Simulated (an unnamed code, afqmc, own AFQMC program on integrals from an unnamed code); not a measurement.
# GeSiH4: results and run times by method

GeSiH4 has 6 atoms, and is taken here as neutral and with spin multiplicity 3, which need not be its ground state.

Neighbour distances: Ge–Si 2.43 Å, Ge–H 1.54 to 1.55 Å, Si–H 1.53 Å. Single points, computed with the unnamed code. Settings: unrestricted.

| Method | Basis | Energy (hartree) | Correlation energy (hartree) | Wall time | Hardware | Notes |
| --- | --- | --- | --- | --- | --- | --- |
| PBE | cc-pVDZ (65 functions) | −2368.27931 | – | 2.2 s | 1 thread, Intel Xeon Platinum 8259CL (Cascade Lake) |  |
| r²SCAN | cc-pVDZ (65 functions) | −2368.71627 | – | 5.5 s | 1 thread, Intel Xeon Platinum 8259CL (Cascade Lake) |  |
| HF | cc-pVDZ (65 functions) | −2366.50698 | – | 1.8 s | 1 thread, Intel Xeon Platinum 8259CL (Cascade Lake) |  |
| B3LYP | cc-pVDZ (65 functions) | −2368.82071 | – | 3.5 s | 1 thread, Intel Xeon Platinum 8259CL (Cascade Lake) |  |
| PBE0 | cc-pVDZ (65 functions) | −2368.36861 | – | 3.5 s | 1 thread, Intel Xeon Platinum 8259CL (Cascade Lake) |  |
| ωB97M-V | cc-pVDZ (65 functions) | −2368.59303 | – | 13 s | 1 thread, Intel Xeon Platinum 8259CL (Cascade Lake) |  |
| B2PLYP | cc-pVDZ (65 functions) | −2368.19580 | – | 3.5 s | 1 thread, Intel Xeon Platinum 8259CL (Cascade Lake) | 19 frozen orbitals |
| MP2 | def2-SVP (70 functions) | −2366.35022 | −0.16726 | 3.2 s | 1 thread, Intel Xeon Platinum 8259CL (Cascade Lake) | 19 frozen orbitals; also forces |
| RPA@PBE | cc-pVDZ (65 functions) | −2366.83945 | −0.36580 | 3.4 s | 1 thread, Intel Xeon Platinum 8259CL (Cascade Lake) | 19 frozen orbitals |
| CCSD(T) | cc-pVDZ (65 functions) | −2366.72308 | −0.21610 | 5.5 s | 1 thread, Intel Xeon Platinum 8259CL (Cascade Lake) | 19 frozen orbitals |
| CCSD(T) | def2-QZVPP (279 functions) | −2366.87045 | −0.27172 | 22 s | 1 × NVIDIA H100 + 1 thread, AMD EPYC 7R13 (Zen 3) | 19 frozen orbitals |
| CCSDT | STO-3G (31 functions) | −2339.66801 | −0.08820 | 0.96 s | 1 thread, Intel Xeon Platinum 8259CL (Cascade Lake) | 19 frozen orbitals |
| CCSDT(Q) | cc-pVDZ (65 functions) | −2366.72461 | −0.21763 | 1.7 min | 1 thread, Intel Xeon Platinum 8259CL (Cascade Lake) | 19 frozen orbitals |

No ratio to PBE/cc-pVDZ is drawn for the higher levels, because of different hardware or settings or searches for a lower state. CCSDT(Q)/cc-pVDZ lies 1.53 millihartree below CCSD(T)/cc-pVDZ.

The geometry is the same as above. Single point, computed with afqmc (an in-house AFQMC program). Settings: cc-pVTZ (133 functions); unrestricted; 12 correlated electrons; integrals made beforehand. AFQMC/CISD (phaseless, with the CISD trial state; statistical error 0.31 millihartree) result: energy −2366.85246 hartree.

The AFQMC/CISD/cc-pVTZ run was launched with `afqmc ham --method phaseless --trial cisd --walkers 200 --populations 10 --least-time 60 --time-step 0.005 --steps-per-block 50 --equilibration-blocks 28 --max-blocks 4000 --target-error 0.00021 --factor-cut 1e-05 --start spin_pure --seed 3663 --release-times 0.24,0.51,0.99,1.62,2.4 --release-step 0.03 --release-every 3 --taylor-order 6`.

Each time is the wall time of a single run on a host shared with other jobs, which makes it rough. Other jobs may have used the GPU too. The unnamed code was a development build of December 2026, and later builds may differ in speed. Unless noted, its times include a search for a lower state from other starts. Results belong to these settings; their convergence is not shown here.
